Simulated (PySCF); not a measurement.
# What revPBE and PBE0 cost for C4H7GeN3O

C4H7GeN3O (SMILES CC(=O)c1cn[n]([GeH3])n1) has 16 atoms, and is taken here as neutral and with spin multiplicity 1. An NMR calculation at the PBE0/pcSseg-1 level (212 basis functions) needed 68 s in PySCF, on 1 thread of an Arm Neoverse N1.

Neighbour distances include: Ge–N 1.84 Å, C–O 1.21 Å, N–N 1.31 to 1.32 Å, C–N 1.32 to 1.33 Å. NMR calculation with field gradients, run with PySCF 2.14.0 (with in-house routines). Settings: pcSseg-1 (212 functions); density fitting. PBE0 took 68 s on 1 thread of an Arm Neoverse N1. Result: mean C shielding 55.7 ppm, mean H shielding 27.13 ppm, HOMO–LUMO gap 6.05 eV.

Neighbour distances include: Ge–N 1.84 Å, C–O 1.21 Å, N–N 1.31 to 1.32 Å, C–N 1.32 to 1.33 Å. NMR calculation, computed with PySCF 2.14.0 (with in-house routines). Settings: pcSseg-1 (212 functions); density fitting. revPBE took 57 s on 1 thread of an Intel Xeon Platinum 8488C (Sapphire Rapids). Result: mean C shielding 55.8 ppm, mean H shielding 27.22 ppm, HOMO–LUMO gap 3.43 eV.

Each time is the wall time of a single run on a shared host, where other jobs can slow it. Results belong to these settings; their convergence is not shown here.
